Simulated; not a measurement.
Timings for C2H8O3Si2: PBE, CCSD(T) and more

C2H8O3Si2 (SMILES C=C[Si](O)(O)O[SiH3]) has 15 atoms, and is taken here as neutral and with spin multiplicity 1. A run at the CCSD(T)/def2-TZVPP level (351 basis functions) finished in 11 s, on one NVIDIA H100 GPU and 2 threads of an AMD EPYC 7R13 (Zen 3).

Neighbour distances include: Si–O 1.63 to 1.64 Å, Si–C 1.84 Å, C–C 1.33 Å, Si–H 1.48 to 1.49 Å. Single points, computed with an electronic-structure code. Each one ran with one NVIDIA H100 GPU and 2 threads of an AMD EPYC 7R13 (Zen 3).

Method     Basis                       Energy (hartree)  Correlation energy (hartree)  HOMO–LUMO gap (eV)  Dipole (D)  Wall time  Notes
PBE-D4     def2-TZVPP (351 functions)  −885.37543        –                             5.43                1.18        8.5 s      also forces
r²SCAN-D4  def2-TZVPP (351 functions)  −885.81713        –                             5.89                1.23        7.0 s      also forces
B3LYP-D4   def2-TZVPP (351 functions)  −886.09415        –                             7.15                1.25        6.5 s      also forces
PBE0-D4    def2-TZVPP (351 functions)  −885.44620        –                             7.62                –           5.0 s
ωB97X-V    def2-TZVPP (351 functions)  −885.83291        –                             12.22               –           4.8 s
B2PLYP     def2-TZVPP (351 functions)  −885.57191        –                             –                   –           4.7 s      15 frozen orbitals
MP2        def2-QZVPP (665 functions)  −884.61722        −1.36928                      –                   –           9.5 s      15 frozen orbitals
CCSD(T)    def2-TZVPP (351 functions)  −884.58231        −1.36827                      –                   –           11 s       15 frozen orbitals

No ratio to PBE-D4/def2-TZVPP is drawn for the higher levels, because of different settings or a GPU on a shared host.

The CCSD(T)/def2-TZVPP run was launched with:
    dft run in.yaml --threads 2 --pin off --events-out ev --progress --plain --max-ram 32768MiB --backend cuda --devices 0, --max-vram 18GiB

Each time is the wall time of a single run on a shared host, where other jobs can slow it. Other jobs may have used the GPU too. The times of the program are those of a development build of December 2026. Unless noted, its times include a search for a lower state from other starts. Results belong to these settings; their convergence is not shown here.
